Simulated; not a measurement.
# SeO2 at 2 levels of theory: results, times and hardware

The system is a periodic cell of composition SeO2. A run at the r²SCAN level (24 atoms, 5×5×2 k mesh) finished in 4.7 min, on 1 thread of an Arm Neoverse V2. Every run below took under five minutes.

Cell: 24 atoms, space group Pmc2_1, edges of 5.071, 4.483 and 14.967 Å, angles of 90°, 14.18 Å³ per atom. Single points with forces, stress, populations and field gradients, computed with an electronic-structure code. Settings: a 5×5×2 k mesh; no spin polarisation. Hardware for each run: 1 thread of an Arm Neoverse V2.

| Method | Basis | Gap (eV) | Pressure (GPa) | Largest force (eV/Å) | Wall time | Notes |
| --- | --- | --- | --- | --- | --- | --- |
| PBE | PAW, 420 eV | 3.64 | 3.4 | 0.010 | 2.6 min | also fields on a grid |
| r²SCAN | PAW, 500 eV | 4.04 | −2.2 | 0.863 | 4.7 min |  |

No cost ratio is given, since the runs differ in settings.

The r²SCAN run was launched with `dft run input.yaml --threads 1 --pin off --max-ram 3072MiB --backend cpu --events-out ev --progress --plain --runs-dir out`.

Each time is the wall time of a single run on a host shared with other jobs, which makes it rough. The times of the program are those of a development build of December 2026. Gaps are read on the k mesh, which can miss the band edges. The results hold for the settings shown, and need not be converged.
